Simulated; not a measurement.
# CH5BN2: results and run times by method

CH5BN2 (SMILES BC(=N)N) has 9 atoms, and is taken here as neutral and with spin multiplicity 1. A geometry optimisation at the BHLYP-D4/def2-SVP level (81 basis functions) finished in 1.9 min, on 1 thread of an Arm Neoverse V1. Every run below took under five minutes.

Neighbour distances at the start: C–N 1.27 to 1.38 Å, B–C 1.50 Å, N–H 1.01 to 1.08 Å, B–H 1.21 to 1.23 Å. Geometry optimisations, computed with an electronic-structure code.

| Method | Basis | Energy (hartree) | Dipole (D) | Wall time | Hardware |
| --- | --- | --- | --- | --- | --- |
| PBE | def2-SVPD (120 functions) | −175.08740 | 3.53 | 24 s | 2 threads, Arm Neoverse N1 |
| BHLYP-D4 | def2-SVP (81 functions) | −175.20743 | 5.30 | 1.9 min | 1 thread, Arm Neoverse V1 |

No ratio is drawn from the two times, since the runs differ in hardware and settings.

The BHLYP-D4/def2-SVP run was launched with `dft run input.yaml --threads 1 --pin off --max-ram 2048MiB --backend cpu --events-out ev --progress --plain --runs-dir out`.

Each time is the wall time of a single run on a shared host, where other jobs can slow it. The times of the program are those of a development build of December 2026. Unless noted, its times include a search for a lower state from other starts. Results belong to these settings; their convergence is not shown here.
